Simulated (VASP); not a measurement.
How long does r²SCAN take for ZnTl2?

The system is a crystal of composition ZnTl2. A run at the r²SCAN level (6 atoms, 12×12×2 k mesh) took 22 min in VASP, with 1 MPI rank on an Intel Xeon.

Cell: 6 atoms, space group P-6m2, edges of 3.601, 3.601 and 14.478 Å, angles of 90°, 90° and 120°, 27.09 Å³ per atom. Single points with forces and stress, computed with VASP 6.6.1. Settings: a 12×12×2 k mesh; no spin polarisation.

Method  Basis                   Gap (eV)  Pressure (GPa)  Largest force (eV/Å)  Wall time  Hardware
PBE     PAW (Tl_d, Zn), 500 eV  none      0.0             0.003                 3.1 min    1 MPI rank, AMD EPYC (Zen 5)
r²SCAN  PAW (Tl_d, Zn), 550 eV  none      −1.6            0.106                 22 min     1 MPI rank, Intel Xeon

No cost ratio is given, since the runs differ in hardware and settings. The time of r²SCAN includes a first step with PBE, which took 4.8 min.

Each step of the r²SCAN run was launched with:
    mpirun -np 1 vasp_std > vasp.out

Each time is the wall time of a single run on a shared host, where other jobs can slow it. Results belong to these settings; their convergence is not shown here.
